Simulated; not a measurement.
# Timings for SbS: PBE and r²SCAN

The system is a crystal of composition SbS. A run at the r²SCAN level (4 atoms, 10×10×10 k mesh) took 45 s, on 1 thread of an Intel Xeon Platinum 8559C (Emerald Rapids). Every run below took under five minutes.

Starting cell: 4 atoms, space group C2/m, edges of 7.143, 7.143 and 4.179 Å, angles of 94.1°, 94.1° and 31.2°, 27.56 Å³ per atom. Relaxation of cell and atoms, computed with an electronic-structure code. Further output: fields on a grid. Settings: plane waves to 420 eV with PAW; a 10×10×8 k mesh; no spin polarisation. PBE took 4.0 min on 1 thread of an Intel Xeon Platinum 8559C (Emerald Rapids). Result: relaxed volume 28.30 Å³/atom, no gap.

Another cell: 4 atoms, space group C2/m, edges of 7.455, 7.455 and 4.180 Å, angles of 99.1°, 99.1° and 29.6°, 28.30 Å³ per atom. Single point with forces and stress, run with an electronic-structure code. Settings: plane waves to 500 eV with PAW; a 10×10×10 k mesh; no spin polarisation. r²SCAN took 45 s on 1 thread of an Intel Xeon Platinum 8559C (Emerald Rapids). Result: no gap, pressure −1.1 GPa, largest force 0.265 eV/Å.

The r²SCAN run was launched with `dft run input.yaml --threads 1 --pin off --max-ram 2560MiB --backend cpu --events-out ev --progress --plain --runs-dir out`.

Times are wall-clock times, each measured once on a shared host, where other jobs can slow it. The times of the program are those of a development build of December 2026. Results belong to these settings; their convergence is not shown here.
